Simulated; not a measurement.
# Timings for NaGa31O48: PBE, HSE06 and more

The system is a supercell of composition NaGa31O48 with a charge of −2 per cell. A run at the HSE06 level (80 atoms, 1×1×1 k mesh) needed 57 s, on 8 threads of an Intel Xeon 6975P-C (Granite Rapids), building on an earlier run. Every run below took under a minute.

Cell: 80 atoms, edges of 10.798 Å, angles of 55.9°, 10.06 Å³ per atom. Single points with forces, computed with an electronic-structure code. Settings: a 1×1×1 k mesh; no spin polarisation. Hardware for each run: 8 threads of an Intel Xeon 6975P-C (Granite Rapids).
- PBE (plane waves to 420 eV with PAW (an earlier set); started from an earlier run): 2.0 s; gap 2.31 eV, largest force 0.016 eV/Å
- r²SCAN (plane waves to 500 eV with PAW (an earlier set)): 7.6 s; gap 2.98 eV, largest force 0.270 eV/Å
- HSE06 (plane waves to 420 eV with PAW (an earlier set); started from an earlier run; also populations and analysis of states): 57 s; gap 4.11 eV, largest force 0.356 eV/Å

No ratio to PBE is drawn for r²SCAN or HSE06, since the runs differ in settings. The gap is 1.80 eV wider with HSE06 than with PBE.

The HSE06 run was launched with `dft run input.yaml --threads 8 --pin off --max-ram 19783MiB --backend cpu --events-out ev --progress --plain --runs-dir out`.

Times are wall-clock times, each measured once on a host shared with other jobs, which makes it rough. The times of the program are those of a development build of December 2026. Gaps lie between the cell's highest filled and lowest empty level on the k mesh. The 1×1×1 mesh is coarse, and a denser one would cost more. Results belong to these settings; their convergence is not shown here.
